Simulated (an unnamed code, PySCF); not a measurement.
# The cost of calculations on C2H4BrF

C2H4BrF (SMILES CC(F)Br) has 8 atoms, and is taken here as neutral and with spin multiplicity 1.

Neighbour distances: C–Br 1.96 Å, C–F 1.36 Å, C–C 1.50 Å, C–H 1.09 Å. Single points with forces, computed with PySCF 2.14.0. Each one ran with 1 thread of an Intel Xeon at 2.7 GHz.

| Method | Basis | Energy (hartree) | Correlation energy (hartree) | HOMO–LUMO gap (eV) | Dipole (D) | Wall time | Notes |
| --- | --- | --- | --- | --- | --- | --- | --- |
| SVWN5 | 6-31G** (94 functions) | −2747.38110 | – | 5.61 | 2.25 | 25 s |  |
| HF | def2-SVP (94 functions) | −2749.46066 | – | 15.26 | 2.45 | 17 s |  |
| B3LYP | 6-31G* (88 functions) | −2752.34109 | – | 7.52 | 2.24 | 35 s | Cartesian functions |
| PBE0 | def2-SVP (94 functions) | −2751.68116 | – | 8.18 | 2.17 | 41 s |  |
| MP2 | def2-SVP (94 functions) | −2750.16000 | −0.69933 | – | – | 17 s | 12 frozen orbitals |

At the same numerical settings on the same kind of machine, MP2/def2-SVP took about 0.42 times as long as PBE0/def2-SVP. A ratio under one can come from fewer iterations or a quieter host.

Another geometry was used too. Neighbour distances: C–Br 1.96 Å, C–F 1.35 Å, C–C 1.50 Å, C–H 1.10 Å. Single points, computed with the unnamed code. Each run used 2 threads of an Intel Xeon at 2.5 GHz (Skylake/Cascade Lake).

| Method | Basis | Energy (hartree) | Correlation energy (hartree) | HOMO–LUMO gap (eV) | Dipole (D) | Notes |
| --- | --- | --- | --- | --- | --- | --- |
| PBE0 | def2-TZVPD (207 functions) | −2752.20518 | – | 7.81 | 2.23 | also forces |
| CCSD(T) | def2-TZVP (165 functions) | −2750.90916 | −0.91917 | – | – | 12 frozen orbitals |

The CCSD(T)/def2-TZVP run was launched with `dft run input.yaml --threads 2 --pin off --max-ram 4350MiB --events-out events.jsonl --progress --plain --runs-dir runs`.

Times are wall-clock times, each measured once on a shared host, where other jobs can slow it. The unnamed code was a development build of December 2026. Results belong to these settings; their convergence is not shown here.
